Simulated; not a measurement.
# The cost of calculations on CH6OSn

CH6OSn has 9 atoms, and is taken here as neutral and with spin multiplicity 1. A geometry optimisation at the B3LYP/def2-SVP level (84 basis functions) took 98 s, on 2 threads of an Arm Neoverse V1. Every run below took under five minutes.

Neighbour distances at the start: Sn–O 2.02 Å, Sn–H 1.81 Å, O–H 0.97 Å, C–H 1.10 to 1.11 Å. No bond of normal length joins SnH2O and CH4, which come within 2.94 Å. Geometry optimisation, run with an electronic-structure code. Settings: def2-SVP (84 functions); core potential. B3LYP took 98 s on 2 threads of an Arm Neoverse V1. Result: energy −331.22518 hartree, dipole 1.74 D.

Neighbour distances at the start: Sn–O 2.04 Å, Sn–H 1.83 Å, O–H 0.98 Å, C–H 1.11 Å. No bond of normal length joins SnH2O and CH4, which come within 2.78 Å. Geometry optimisation, computed with an electronic-structure code. Settings: def2-SVP (84 functions); core potential. PBE-D4 took 34 s on 2 threads of an Arm Neoverse V1. Result: energy −330.99905 hartree, dipole 1.20 D.

The B3LYP run was launched with `dft run input.yaml --threads 2 --pin off --max-ram 3072MiB --backend cpu --events-out ev --progress --plain --runs-dir out`.

Times are wall-clock times, each measured once on a host shared with other jobs, which makes it rough. The times of the program are those of a development build of December 2026. Unless noted, its times include a search for a lower state from other starts. The results hold for the settings shown, and need not be converged.
